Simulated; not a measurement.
# Si2N: results and run times by method

Si2N has 3 atoms, and is taken here with a charge of +1 and with spin multiplicity 5, which need not be its ground state. A run at the CCSDT(Q)/cc-pVTZ level (98 basis functions) took 43 s, on one NVIDIA H100 GPU and 2 threads of an AMD EPYC 7R13 (Zen 3). Every run below took under a minute.

Neighbour distances: Si–N 1.60 to 1.66 Å. Single points, run with an electronic-structure code. Settings: unrestricted.

| Method | Basis | Energy (hartree) | Correlation energy (hartree) | Wall time | Hardware | Notes |
| --- | --- | --- | --- | --- | --- | --- |
| LDA | cc-pVTZ (98 functions) | −630.48983 | – | 9.5 s | 1 × NVIDIA H100 + 2 threads, AMD EPYC 7R13 (Zen 3) |  |
| PBE | cc-pVTZ (98 functions) | −632.89002 | – | 12 s | 1 × NVIDIA H100 + 2 threads, AMD EPYC 7R13 (Zen 3) |  |
| r²SCAN | cc-pVTZ (98 functions) | −633.17498 | – | 8.0 s | 1 × NVIDIA H100 + 2 threads, AMD EPYC 7R13 (Zen 3) |  |
| HF | cc-pVTZ (98 functions) | −631.90390 | – | 10 s | 1 thread, AMD EPYC 7R13 (Zen 3) |  |
| B3LYP | cc-pVTZ (98 functions) | −633.26429 | – | 9.0 s | 1 × NVIDIA H100 + 2 threads, AMD EPYC 7R13 (Zen 3) |  |
| PBE0 | cc-pVTZ (98 functions) | −632.93029 | – | 7.5 s | 1 × NVIDIA H100 + 2 threads, AMD EPYC 7R13 (Zen 3) |  |
| ωB97M-V | cc-pVTZ (98 functions) | −633.16702 | – | 13 s | 1 × NVIDIA H100 + 2 threads, AMD EPYC 7R13 (Zen 3) |  |
| B2PLYP | cc-pVTZ (98 functions) | −632.95565 | – | 11 s | 1 × NVIDIA H100 + 2 threads, AMD EPYC 7R13 (Zen 3) | 11 frozen orbitals |
| RPA@PBE | cc-pVTZ (98 functions) | −632.40980 | −0.56469 | 11 s | 1 × NVIDIA H100 + 2 threads, AMD EPYC 7R13 (Zen 3) | 11 frozen orbitals |
| CCSD(T) | cc-pVTZ (98 functions) | −632.23556 | −0.33798 | 27 s | 1 × NVIDIA H100 + 2 threads, AMD EPYC 7R13 (Zen 3) | 11 frozen orbitals |
| CCSD(T) | def2-QZVPP (197 functions) | −632.27032 | −0.35790 | 34 s | 1 × NVIDIA H100 + 2 threads, AMD EPYC 7R13 (Zen 3) | 11 frozen orbitals |
| CCSDT(Q) | cc-pVTZ (98 functions) | −632.24070 | −0.34311 | 43 s | 1 × NVIDIA H100 + 2 threads, AMD EPYC 7R13 (Zen 3) | 11 frozen orbitals |

No ratio to PBE/cc-pVTZ is drawn for the higher levels, because of different settings or searches for a lower state. Some correlated runs don't start from the lowest Hartree–Fock determinant. ⟨S²⟩ of the unrestricted determinant reaches 6.56, against 6.00 for a pure spin state. CCSDT(Q)/cc-pVTZ lies 5.14 millihartree below CCSD(T)/cc-pVTZ. The T1 diagnostic reaches 0.072, so coupled cluster is less dependable here than usual. A busy host probably lengthened several of these runs.

The CCSDT(Q)/cc-pVTZ run was launched with `dft run in.yaml --threads 2 --pin off --events-out ev --progress --plain --max-ram 24576MiB --backend cuda --devices 0, --max-vram 18GiB`.

Times are wall-clock times, each measured once on a shared host, where other jobs can slow it. Other jobs may have used the GPU too. The program was a development build of December 2026, and later builds may differ in speed. Unless noted, its times include a search for a lower state from other starts. Results belong to these settings; their convergence is not shown here.
